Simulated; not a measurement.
# Timings for C62N2: PBE, HSE06 and more

The system is a supercell of composition C62N2. A run at the HSE06 level (64 atoms, 1×1×1 shifted k mesh) finished in 42 s, on 7 threads of an Arm Neoverse V2. Every run below took under a minute.

Cell: 64 atoms, edges of 7.108 Å, angles of 90°, 5.61 Å³ per atom. Single points with forces, populations and analysis of states, run with an electronic-structure code. Settings: a 1×1×1 shifted k mesh; no spin polarisation; symmetry off.
- PBE (plane waves to 420 eV with PAW): 5.8 s on one NVIDIA H100 GPU and 2 threads of an AMD EPYC 7R13 (Zen 3); gap 3.17 eV, largest force 0.082 eV/Å
- r²SCAN (plane waves to 500 eV with PAW): 7.7 s on one NVIDIA H100 GPU and 2 threads of an AMD EPYC 7R13 (Zen 3); gap 3.54 eV, largest force 0.081 eV/Å
- HSE06 (plane waves to 420 eV with PAW): 42 s on 7 threads of an Arm Neoverse V2; gap 4.62 eV, largest force 0.106 eV/Å

No ratio to PBE is drawn for r²SCAN or HSE06, since the runs differ in hardware or settings. From PBE to HSE06 the gap goes from 3.17 to 4.62 eV.

The HSE06 run was launched with `dft run in.yaml --threads 7 --pin off --max-ram 13300MiB --runs-dir r --events-out ev --progress --plain`.

Each time is the wall time of a single run on a host shared with other jobs, which makes it rough. Other jobs may have used the GPU too. The times of the program are those of a development build of December 2026. Gaps lie between the cell's highest filled and lowest empty level on the k mesh. The 1×1×1 mesh is coarse, and a denser one would cost more. Results belong to these settings; their convergence is not shown here.
